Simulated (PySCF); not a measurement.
# C4H7F3O at 3 levels of theory: results, times and hardware

C4H7F3O (SMILES CCCOC(F)(F)F) has 15 atoms, and is taken here as neutral and with spin multiplicity 1. An NMR calculation at the PBE0/pcSseg-1 level (171 basis functions) needed 16 s in PySCF, on 1 thread of an Arm Neoverse V2. Every run below took under a minute.

Neighbour distances: C–F 1.33 to 1.35 Å, C–O 1.31 to 1.44 Å, C–C 1.52 Å, C–H 1.09 Å. NMR calculations, run with PySCF 2.14.0 (with in-house routines). Settings: density fitting. Each run used 1 thread of an Arm Neoverse V2.
- BP86 (6-31G*, 126 functions): 15 s; mean C shielding 134.0 ppm, mean H shielding 30.18 ppm, HOMO–LUMO gap 8.72 eV
- HSE06 (MINI, 47 functions; continuum solvent, dichloromethane; also field gradients): 7.1 s; mean C shielding 175.4 ppm, mean H shielding 28.73 ppm, HOMO–LUMO gap 11.67 eV
- PBE0 (pcSseg-1, 171 functions; also field gradients): 16 s; mean C shielding 126.0 ppm, mean H shielding 29.58 ppm, HOMO–LUMO gap 10.51 eV

No ratio to BP86/6-31G* is drawn for HSE06/MINI or PBE0/pcSseg-1, since the runs differ in settings.

Times are wall-clock times, each measured once on a host shared with other jobs, which makes it rough. The results hold for the settings shown, and need not be converged.
